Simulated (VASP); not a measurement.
# MgZn3O4 at 2 levels of theory: results, times and hardware

The system is a periodic cell of composition MgZn3O4. A run at the HSE06 level (64 atoms, 1×1×1 k mesh) finished in 16 min in VASP, on one NVIDIA H100 GPU and 1 MPI rank on an AMD EPYC 7R13 (Zen 3).

Cell: 64 atoms, space group P1, edges of 8.506 Å, angles of 90°, 9.62 Å³ per atom. Single points with forces and stress, run with VASP 6.6.1. Settings: plane waves to 520 eV with PAW (Mg, O, Zn); no spin polarisation.
- PBEsol (1×1×1 shifted mesh; symmetry off): 15 min with 1 MPI rank on an Intel Xeon 6975P-C (Granite Rapids); gap 2.73 eV, pressure 0.8 GPa, largest force 0.091 eV/Å
- HSE06 (1×1×1 mesh; PRECFOCK = Fast): 16 min on one NVIDIA H100 GPU and 1 MPI rank on an AMD EPYC 7R13 (Zen 3); gap 3.21 eV, pressure 1.5 GPa, largest force 0.182 eV/Å

No ratio is drawn from the two times, since the runs differ in hardware and settings. The time of HSE06 includes a first step with PBE, which took 94 s. A busy host probably lengthened the run of HSE06.

Each step of the HSE06 run was launched with `mpirun -np 1 vasp_gam > vasp.out`.

Times are wall-clock times, each measured once on a shared host, where other jobs can slow it. Other jobs may have used the GPU too. Gaps are read on the k mesh, which can miss the band edges. The 1×1×1 mesh is coarse, and a denser one would cost more. The results hold for the settings shown, and need not be converged.
